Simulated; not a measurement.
# How long does r²SCAN take for SrMgTa3Sb?

The system is a crystal of composition SrMgTa3Sb. A run at the r²SCAN level (6 atoms, 6×6×6 k mesh) finished in 15 s, on 1 thread of an Intel Xeon 6975P-C (Granite Rapids). Every run below took under five minutes.

Cell: 6 atoms, space group P-6m2, edges of 5.684, 5.684 and 5.006 Å, angles of 90°, 90° and 120°, 23.34 Å³ per atom. Single points with forces and stress, computed with an electronic-structure code. Settings: a 6×6×6 k mesh; no spin polarisation. Each run used 1 thread of an Intel Xeon 6975P-C (Granite Rapids).
- PBE (plane waves to 420 eV with PAW; also bands on a path, DOS, Bader charges and populations): 85 s; no gap, pressure 0.0 GPa, largest force 0.002 eV/Å
- r²SCAN (plane waves to 500 eV with PAW): 15 s; no gap, pressure −1.1 GPa, largest force 0.035 eV/Å

No cost ratio is given, since the runs differ in settings.

The r²SCAN run was launched with `dft run input.yaml --threads 1 --pin off --max-ram 2560MiB --backend cpu --events-out ev --progress --plain --runs-dir out`.

Each time is the wall time of a single run on a shared host, where other jobs can slow it. The program was a development build of December 2026, and later builds may differ in speed. Results belong to these settings; their convergence is not shown here.
